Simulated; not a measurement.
# The cost of calculations on Mn2Cu2

Mn2Cu2 has 4 atoms, and is taken here with a charge of +1 and with spin multiplicity 8, which need not be its ground state. A run at the PBE0-D4/def2-TZVP level (180 basis functions) finished in 37 s, on 4 threads of an Intel Xeon at 2.5 GHz.

Neighbour distances: Mn–Cu 2.43 Å, Mn–Mn 2.51 Å. Single points, run with an electronic-structure code. Settings: def2-TZVP (180 functions); unrestricted; no search from other starts. Each run used 4 threads of an Intel Xeon at 2.5 GHz.
- PBE-D4 (started from an earlier run): 52 s; energy −5581.88488 hartree
- r²SCAN-D4 (started from an earlier run): 29 s; energy −5582.75213 hartree
- PBE0-D4: 37 s; energy −5581.88640 hartree

No ratio to PBE-D4 is drawn for r²SCAN-D4 or PBE0-D4, because of different settings or a start from an earlier run. ⟨S²⟩ of the unrestricted determinant reaches 17.17, against 15.75 for a pure spin state.

The PBE0-D4 run was launched with `dft run in.yaml --threads 4 --pin off --events-out ev --progress --plain --max-ram 4787MiB`.

Times are wall-clock times, each measured once on a host shared with other jobs, which makes it rough. The program was a development build of December 2026, and later builds may differ in speed. The results hold for the settings shown, and need not be converged.
